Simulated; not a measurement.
# C5H7NSi: results and run times by method

C5H7NSi (SMILES C=CC([SiH3])=CC#N) has 14 atoms, and is taken here as neutral and with spin multiplicity 1. A run at the CCSD(T)/def2-SVP level (137 basis functions) finished in 24 s, on 2 threads of an Intel Xeon Platinum 8488C (Sapphire Rapids). Every run below took under a minute.

Neighbour distances include: Si–C 1.90 Å, C–N 1.16 Å, C–C 1.34 to 1.46 Å, Si–H 1.49 Å. Single points, run with an electronic-structure code. Each one ran with 2 threads of an Intel Xeon Platinum 8488C (Sapphire Rapids).

| Method | Basis | Energy (hartree) | Correlation energy (hartree) | Wall time | Notes |
| --- | --- | --- | --- | --- | --- |
| MP2 | def2-TZVPP (326 functions) | −537.94776 | −1.09948 | 14 s | 11 frozen orbitals |
| CCSD(T) | def2-SVP (137 functions) | −537.47178 | −1.00396 | 24 s | 11 frozen orbitals |

No ratio is drawn from the two times, since the runs differ in settings.

Another geometry was used too. Neighbour distances include: Si–C 1.90 Å, C–N 1.15 Å, C–C 1.33 to 1.45 Å, Si–H 1.46 Å. Single point, computed with an electronic-structure code. Settings: def2-SVP (137 functions); no search from other starts. r²SCAN-D4 took 3.6 s on 2 threads of an Intel Xeon Platinum 8488C (Sapphire Rapids). Result: energy −538.46987 hartree, HOMO–LUMO gap 3.67 eV.

The CCSD(T)/def2-SVP run was launched with `dft run input.yaml --threads 2 --pin off --max-ram 5220MiB --events-out events.jsonl --progress --plain --runs-dir runs`.

Each time is the wall time of a single run on a host shared with other jobs, which makes it rough. The times of the program are those of a development build of December 2026. Unless noted, its times include a search for a lower state from other starts. The results hold for the settings shown, and need not be converged.
